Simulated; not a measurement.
# SiNH2Cl2F: results and run times by method

SiNH2Cl2F has 7 atoms, and is taken here with a charge of +1 and with spin multiplicity 2. A run at the CCSD(T)/cc-pVDZ level (92 basis functions) needed 2.3 min, on 1 thread of an Arm Neoverse V1. Every run below took under five minutes.

Neighbour distances: Si–Cl 2.03 Å, Si–F 1.58 Å, Si–N 1.68 Å, N–H 1.01 Å. Single points, run with an electronic-structure code. Settings: cc-pVDZ (92 functions); unrestricted. Each one ran with 1 thread of an Arm Neoverse V1.

| Method | Energy (hartree) | Correlation energy (hartree) | Wall time | Notes |
| --- | --- | --- | --- | --- |
| BLYP | −1365.47278 | – | 25 s |  |
| PBE | −1364.82620 | – | 23 s |  |
| r²SCAN | −1365.35661 | – | 53 s |  |
| HF | −1362.83778 | – | 23 s |  |
| B3LYP | −1365.54408 | – | 42 s |  |
| PBE0 | −1364.92269 | – | 37 s |  |
| ωB97X | −1365.44576 | – | 72 s |  |
| MP2 | −1363.51087 | −0.67309 | 28 s | 17 frozen orbitals |
| CCSD(T) | −1363.57069 | −0.73291 | 2.3 min | 17 frozen orbitals |

No ratio to PBE is drawn for the higher levels, because of different settings or searches for a lower state. MP2 gives 92 % of the correlation energy of CCSD(T).

The CCSD(T) run was launched with `dft run run.yaml --threads 1 --pin off --max-ram 2610MiB --events-out events.jsonl --progress --plain --runs-dir runs`.

Each time is the wall time of a single run on a shared host, where other jobs can slow it. The program was a development build of December 2026, and later builds may differ in speed. Unless noted, its times include a search for a lower state from other starts. The results hold for the settings shown, and need not be converged.
